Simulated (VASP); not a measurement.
# What PBEsol and r²SCAN cost for SrCH

The system is a periodic cell of composition SrCH. A run at the r²SCAN level (6 atoms, 5×5×3 shifted k mesh) finished in 5.5 min in VASP, with 1 MPI rank on an Intel Xeon Platinum 8375C (Ice Lake).

Cell: 6 atoms, edges of 3.675, 3.599 and 7.073 Å, angles of 89.3°, 90° and 90°, 15.59 Å³ per atom. Single points with forces and stress, computed with VASP 6.6.1. Settings: a 5×5×3 shifted k mesh; no spin polarisation. Each one ran with 1 MPI rank on an Intel Xeon Platinum 8375C (Ice Lake).
- PBEsol (plane waves to 600 eV with PAW (C, H, Sr_sv)): 92 s; no gap, pressure 3.9 GPa, largest force 1.495 eV/Å
- r²SCAN (plane waves to 520 eV with PAW (C, H, Sr_sv); also populations): 5.5 min; no gap, pressure 7.0 GPa, largest force 1.457 eV/Å

No cost ratio is given, since the runs differ in settings. The forces show that the atoms are well away from equilibrium. The time of r²SCAN includes a first step with PBE, which took 86 s.

Each step of the r²SCAN run was launched with `mpirun -np 1 vasp_std > vasp.out`.

Each time is the wall time of a single run on a shared host, where other jobs can slow it. The results hold for the settings shown, and need not be converged.
